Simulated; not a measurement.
# Timings for Nb3: PBE, RPA@PBE and more

Nb3 has 3 atoms, and is taken here with a charge of −1 and with spin multiplicity 1. A run at the RPA@PBE/def2-TZVPD level (120 basis functions) took 7.0 s, on 4 threads of an Arm Neoverse V1, building on an earlier run. Every run below took under a minute.

Neighbour distances: Nb–Nb 2.28 Å. Single points, run with an electronic-structure code. Settings: def2-TZVPD (120 functions); core potential; started from an earlier run. Hardware for each run: 4 threads of an Arm Neoverse V1.

| Method | Energy (hartree) | Correlation energy (hartree) | HOMO–LUMO gap (eV) | Wall time | Notes |
| --- | --- | --- | --- | --- | --- |
| PBE-D4 | −170.89049 | – | 0.25 | 1.6 s | no search from other starts |
| revPBE-D4 | −170.97149 | – | 0.26 | 1.7 s | no search from other starts |
| r²SCAN-D4 | −170.85551 | – | 0.37 | 3.7 s | no search from other starts |
| BHLYP-D4 | −170.36134 | – | 2.20 | 7.0 s | no search from other starts |
| PBE0-D4 | −170.71952 | – | 1.42 | 20 s |  |
| ωB97M-V | −170.40243 | – | 4.14 | 45 s | no search from other starts |
| PBE-QIDH | −170.52795 | – | – | 14 s | no frozen orbitals; no search from other starts; also forces |
| MP2 | −170.16348 | −1.43220 | – | 5.5 s | no frozen orbitals; no search from other starts |
| RPA@PBE | −170.42072 | −1.77184 | – | 7.0 s | no frozen orbitals; no search from other starts |

No ratio to PBE-D4 is drawn for the higher levels, because of different settings or a start from an earlier run. The highest filled level lies above zero in at least one run, where the extra charge is then held only by the finite basis.

The RPA@PBE run was launched with `dft run in.yaml --threads 4 --pin off --events-out ev --progress --plain --max-ram 3916MiB`.

Each time is the wall time of a single run on a shared host, where other jobs can slow it. The times of the program are those of a development build of December 2026. Unless noted, its times include a search for a lower state from other starts. Results belong to these settings; their convergence is not shown here.
